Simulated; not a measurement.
# Timings for LaAl2: PBE, r²SCAN and more

The system is a crystal of composition LaAl2. A run at the r²SCAN level (3 atoms, 12×12×12 k mesh) finished in 57 s, on 1 thread of an Arm Neoverse V2.

Cell: 3 atoms, space group P6/mmm, edges of 4.483, 4.483 and 4.385 Å, angles of 90°, 90° and 120°, 25.44 Å³ per atom. Single points with forces, stress, bands on a path, DOS, Bader charges, populations and fields on a grid, run with an electronic-structure code. Settings: a 12×12×12 k mesh; no spin polarisation. Each one ran with 1 thread of an Arm Neoverse V2.
- PBE (plane waves to 420 eV with PAW): 32 s; no gap, pressure 0.0 GPa
- PBEsol (plane waves to 420 eV with PAW): 33 s; no gap, pressure −1.8 GPa
- r²SCAN (plane waves to 500 eV with PAW): 57 s; no gap, pressure 0.3 GPa

No ratio to PBE is drawn for r²SCAN, since the runs differ in settings.

The r²SCAN run was launched with `dft run input.yaml --threads 1 --pin off --max-ram 2560MiB --backend cpu --events-out ev --progress --plain --runs-dir out`.

Times are wall-clock times, each measured once on a shared host, where other jobs can slow it. The times of the program are those of a development build of December 2026. The results hold for the settings shown, and need not be converged.
